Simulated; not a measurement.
# What PBE and CCSD(T) cost for Si7H2

Si7H2 has 9 atoms, and is taken here as neutral and with spin multiplicity 1. A run at the CCSD(T)/def2-TZVP level (271 basis functions) took 8.6 min, on 4 threads of an Arm Neoverse V1, building on an earlier run. Every run below took under ten minutes.

Neighbour distances: Si–Si 2.26 to 2.56 Å, Si–H 1.50 to 1.52 Å. Single points, run with an electronic-structure code. Settings: def2-TZVP (271 functions); no search from other starts; started from an earlier run. Each run used 4 threads of an Arm Neoverse V1.
- PBE-D4 (also forces): 5.5 s; energy −2026.64407 hartree, HOMO–LUMO gap 1.81 eV, dipole 0.70 D
- r²SCAN-D4: 10 s; energy −2027.45119 hartree, HOMO–LUMO gap 1.98 eV
- LC-ωPBE: 6.5 s; energy −2026.87615 hartree, HOMO–LUMO gap 6.90 eV
- PBE0-D4: 13 s; energy −2026.80027 hartree, HOMO–LUMO gap 3.12 eV
- PBE-QIDH (35 frozen orbitals): 14 s; energy −2026.15178 hartree
- CCSD(T) (35 frozen orbitals): 8.6 min; energy −2024.46132 hartree, correlation energy −0.89967 hartree

No ratio to PBE-D4 is drawn for the higher levels, since the runs differ in settings.

The CCSD(T) run was launched with `dft run in.yaml --threads 4 --pin off --events-out ev --progress --plain --max-ram 4787MiB`.

Times are wall-clock times, each measured once on a shared host, where other jobs can slow it. The program was a development build of December 2026, and later builds may differ in speed. Results belong to these settings; their convergence is not shown here.
